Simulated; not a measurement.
# How long does B3LYP take for BPH5OCl?

BPH5OCl has 9 atoms, and is taken here as neutral and with spin multiplicity 1. A geometry optimisation at the B3LYP/def2-SVP level (89 basis functions) finished in 48 s, on 2 threads of an Intel Xeon Platinum 8488C (Sapphire Rapids). Every run below took under a minute.

Neighbour distances at the start include: B–Cl 1.83 Å, B–O 1.34 Å, P–H 1.42 to 1.43 Å, O–H 0.97 Å. No bond of normal length joins BH2OCl and PH3, which come within 2.58 Å. Geometry optimisation, run with an electronic-structure code. Settings: def2-SVP (89 functions). B3LYP took 48 s on 2 threads of an Intel Xeon Platinum 8488C (Sapphire Rapids). Result: energy −904.41948 hartree, dipole 1.92 D.

Neighbour distances at the start include: B–Cl 1.77 Å, B–O 1.35 Å, P–H 1.42 to 1.43 Å, O–H 0.97 Å. No bond of normal length joins BH2OCl and PH3, which come within 1.87 Å. Geometry optimisation, run with an electronic-structure code. Settings: def2-SVP (89 functions). r²SCAN-D4 took 51 s on 2 threads of an Arm Neoverse V2. Result: energy −904.26453 hartree, dipole 2.61 D.

The B3LYP run was launched with `dft run input.yaml --threads 2 --pin off --max-ram 3072MiB --backend cpu --events-out ev --progress --plain --runs-dir out`.

Each time is the wall time of a single run on a host shared with other jobs, which makes it rough. The program was a development build of December 2026, and later builds may differ in speed. Unless noted, its times include a search for a lower state from other starts. The results hold for the settings shown, and need not be converged.
